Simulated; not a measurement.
Si2H at 10 levels of theory: results, times and hardware

Si2H has 3 atoms, and is taken here with a charge of +1 and with spin multiplicity 3, which need not be its ground state. A run at the CCSD(T)/def2-TZVPP level (98 basis functions) needed 1.3 s, on 4 threads of an Arm Neoverse V1, building on an earlier run.

Neighbour distances: Si–Si 2.24 Å, Si–H 1.49 Å. Single points, run with an electronic-structure code. Settings: unrestricted; no search from other starts; started from an earlier run. Hardware for each run: 4 threads of an Arm Neoverse V1.

Method      Basis                      Energy (hartree)  Correlation energy (hartree)  Wall time  Notes
PBE-D4      def2-TZVP (80 functions)   −578.89439        –                             0.55 s
r²SCAN-D4   def2-TZVP (80 functions)   −579.12633        –                             1.6 s
HF          def2-TZVP (80 functions)   −578.08762        –                             0.45 s
B3LYP-D4    def2-TZVP (80 functions)   −579.22603        –                             0.65 s
r²SCANh-D4  def2-TZVP (80 functions)   −579.12187        –                             1.6 s
ωB97X-V     def2-TZVP (80 functions)   −579.07185        –                             1.6 s
B2PLYP      def2-TZVP (80 functions)   −578.93913        –                             1.0 s      10 frozen orbitals
MP2         def2-TZVP (80 functions)   −578.23428        −0.14665                      0.30 s     10 frozen orbitals
RPA@PBE     def2-TZVP (80 functions)   −578.38903        −0.32843                      0.76 s     10 frozen orbitals
CCSD(T)     def2-TZVPP (98 functions)  −578.28360        −0.19559                      1.3 s      10 frozen orbitals

No ratio to PBE-D4/def2-TZVP is drawn for the higher levels, because of different settings or a start from an earlier run.

The CCSD(T)/def2-TZVPP run was launched with:
    dft run in.yaml --threads 4 --pin off --events-out ev --progress --plain --max-ram 3916MiB

Times are wall-clock times, each measured once on a shared host, where other jobs can slow it. The times of the program are those of a development build of December 2026. Results belong to these settings; their convergence is not shown here.
